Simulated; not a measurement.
BSnSiH6Cl: results and run times by method

BSnSiH6Cl has 10 atoms, and is taken here as neutral and with spin multiplicity 1. A run at the CCSD(T)/def2-TZVPP level (249 basis functions) took 2.1 min, on 4 threads of an Arm Neoverse V2. Every run below took under five minutes.

Neighbour distances include: Sn–Si 2.85 Å, B–Sn 2.48 Å, Si–Cl 2.04 Å, B–Si 1.87 Å. Single points, computed with an electronic-structure code. Each one ran with 4 threads of an Arm Neoverse V2.

Method     Basis                       Energy (hartree)  Correlation energy (hartree)  HOMO–LUMO gap (eV)  Dipole (D)  Wall time  Notes
BLYP-D4    def2-TZVPP (249 functions)  −992.40682        –                             3.70                –           2.0 s      core potential
revPBE-D4  def2-TZVPP (249 functions)  −992.39600        –                             3.74                –           1.9 s      core potential
B97M-V     def2-TZVPP (249 functions)  −992.30457        –                             4.09                –           8.5 s      core potential
r²SCAN-D4  def2-TZVPP (249 functions)  −992.48515        –                             4.07                0.92        4.4 s      core potential; also forces
HF         STO-3G (56 functions)       −6731.36720       –                             –                   2.06        0.55 s     unrestricted; also forces
HSE06-D4   def2-TZVPP (249 functions)  −992.15901        –                             4.64                –           3.0 s      core potential
PBE0-D4    def2-TZVPP (249 functions)  −992.17804        –                             5.39                –           2.8 s      core potential
ωB97X-V    def2-TZVPP (249 functions)  −992.33720        –                             9.38                –           7.5 s      core potential
B2PLYP     def2-TZVPP (249 functions)  −991.97850        –                             –                   –           5.0 s      15 frozen orbitals; core potential
MP2        def2-QZVPP (459 functions)  −991.01636        −1.01982                      –                   –           16 s       15 frozen orbitals; core potential
RPA@PBE    def2-TZVPP (249 functions)  −991.18803        −1.27642                      –                   –           4.6 s      15 frozen orbitals; core potential
CCSD(T)    def2-TZVPP (249 functions)  −990.82354        −0.85150                      –                   –           2.1 min    15 frozen orbitals; core potential

At the same numerical settings on the same kind of machine, B2PLYP/def2-TZVPP took about 2.5 times as long as BLYP-D4/def2-TZVPP, RPA@PBE/def2-TZVPP about 2.3 times and CCSD(T)/def2-TZVPP about 62 times. No ratio to BLYP-D4/def2-TZVPP is drawn for r²SCAN-D4/def2-TZVPP or MP2/def2-QZVPP, since the runs differ in settings.

The CCSD(T)/def2-TZVPP run was launched with:
    dft run in.yaml --threads 4 --pin off --events-out ev --progress --plain --max-ram 10444MiB

Each time is the wall time of a single run on a shared host, where other jobs can slow it. The times of the program are those of a development build of December 2026. Unless noted, its times include a search for a lower state from other starts. The results hold for the settings shown, and need not be converged.
